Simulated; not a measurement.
GaN2H4Cl: results and run times by method

GaN2H4Cl has 8 atoms, and is taken here as neutral and with spin multiplicity 1. A run at the CCSD(T)/def2-TZVPP level (208 basis functions) finished in 83 s, on 4 threads of an Arm Neoverse V1.

Neighbour distances: Ga–Cl 2.14 Å, Ga–N 1.81 Å, N–H 1.01 Å. The geometry need not be a minimum. Single points, computed with an electronic-structure code. Each run used 4 threads of an Arm Neoverse V1.

Method     Basis                       Energy (hartree)  Correlation energy (hartree)  HOMO–LUMO gap (eV)  Wall time  Notes
BLYP-D4    def2-TZVPP (208 functions)  −2497.17448       –                             –                   1.6 s
PBE-D4     def2-TZVPP (208 functions)  −2496.52471       –                             –                   1.6 s
B97M-V     def2-TZVPP (208 functions)  −2496.62466       –                             –                   7.0 s
r²SCAN-D4  def2-TZVPP (208 functions)  −2497.03615       –                             –                   3.3 s
HF         STO-3G (41 functions)       −2465.39271       –                             –                   0.15 s
B3LYP-D4   def2-TZVPP (208 functions)  −2497.21226       –                             –                   2.3 s
PBE0-D4    def2-TZVPP (208 functions)  −2496.60822       –                             7.07                2.5 s
ωB97M-V    def2-TZVPP (208 functions)  −2496.96574       –                             –                   7.0 s
PBE-QIDH   def2-TZVPP (208 functions)  −2496.17332       –                             –                   4.0 s      16 frozen orbitals
MP2        def2-QZVPP (393 functions)  −2495.35302       −1.14268                      –                   15 s       16 frozen orbitals
RPA@PBE    def2-TZVPP (208 functions)  −2495.41263       −1.32250                      –                   4.2 s      16 frozen orbitals
CCSD(T)    def2-TZVPP (208 functions)  −2495.05291       −0.90151                      –                   83 s       16 frozen orbitals

At the same numerical settings on the same kind of machine, PBE-QIDH/def2-TZVPP took about 2.6 times as long as PBE-D4/def2-TZVPP, RPA@PBE/def2-TZVPP about 2.7 times and CCSD(T)/def2-TZVPP about 54 times. No ratio to PBE-D4/def2-TZVPP is drawn for MP2/def2-QZVPP, since the runs differ in settings.

The CCSD(T)/def2-TZVPP run was launched with:
    dft run in.yaml --threads 4 --pin off --events-out ev --progress --plain --max-ram 9574MiB

Each time is the wall time of a single run on a host shared with other jobs, which makes it rough. The times of the program are those of a development build of December 2026. Unless noted, its times include a search for a lower state from other starts. The results hold for the settings shown, and need not be converged.
